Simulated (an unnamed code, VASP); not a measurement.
# How long does HSE06 take for ZnF2?

The system is a crystal of composition ZnF2. A run at the HSE06 level (6 atoms, 4×4×6 k mesh) finished in 69 s in the unnamed code, on 4 threads of an AMD EPYC 7R43 (Zen 3).

Cell: 6 atoms, space group P4_2/mnm, edges of 4.703, 4.703 and 3.127 Å, angles of 90°, 11.53 Å³ per atom. Single points with forces and stress, computed with the unnamed code. Settings: no spin polarisation.

| Method | Basis | k mesh | Gap (eV) | Pressure (GPa) | Largest force (eV/Å) | Wall time | Hardware | Notes |
| --- | --- | --- | --- | --- | --- | --- | --- | --- |
| PBE | PAW, 420 eV | 6×6×8 | 3.58 | 6.4 | 0.032 | 3.9 s | 4 threads, AMD EPYC 7R43 (Zen 3) | also bands on a path |
| r²SCAN | PAW, 500 eV | 4×4×6 | 4.28 | 0.0 | 0.000 | 4.6 s | 2 threads, Arm Neoverse V1 |  |
| HF | PAW, 420 eV | 4×4×6 | 17.08 | 3.0 | 0.000 | 67 s | 4 threads, AMD EPYC 7R43 (Zen 3) | also bands on a path |
| HSE06 | PAW, 420 eV | 4×4×6 | 6.16 | 2.3 | 0.014 | 69 s | 4 threads, AMD EPYC 7R43 (Zen 3) | also bands on a path |
| HSE06 | PAW, 420 eV | 4×4×6 | 6.16 | 2.3 | 0.014 | 2.1 min | 1 × NVIDIA H100 + 2 threads, AMD EPYC 7R13 (Zen 3) | also bands on a path |
| PBE0 | PAW, 420 eV | 4×4×6 | 6.90 | 2.1 | 0.015 | 61 s | 4 threads, AMD EPYC 7R43 (Zen 3) | also bands on a path |

On like hardware and at like settings, PBE0 took about 0.90 times as long as HF. A ratio under one can come from fewer iterations or a quieter host. No ratio to HF is drawn for HSE06 (CPU) or HSE06 (GPU), because of different hardware or possibly different loads on the hosts.

Starting cell: 6 atoms, space group P4_2/mnm, edges of 4.705, 4.705 and 3.134 Å, angles of 90°, 11.56 Å³ per atom. Relaxations of cell and atoms, run with VASP 6.6.1. Settings: no spin polarisation.

| Method | Basis | k mesh | Relaxed volume (Å³/atom) | Gap (eV) | Hardware |
| --- | --- | --- | --- | --- | --- |
| LDA | PAW (F, Zn), 720 eV | 8×8×10 | 11.08 | 3.39 | 4 MPI ranks, Intel Xeon 6975P-C (Granite Rapids) |
| r²SCAN | PAW (F, Zn), 660 eV | 6×6×8 | 11.56 | 4.21 | 1 MPI rank, AMD EPYC 9R45 (Zen 5) |

r²SCAN includes a first relaxation with PBE.

The HSE06 (CPU) run was launched with `dft run input.yaml --threads 4 --pin off --max-ram 7372MiB --backend cpu --events-out ev --progress --plain --runs-dir out`.

Each time is the wall time of a single run on a host shared with other jobs, which makes it rough. Other jobs may have used the GPU too. The times of the unnamed code are those of a development build of December 2026. Gaps are read on the k mesh, which can miss the band edges. The results hold for the settings shown, and need not be converged.
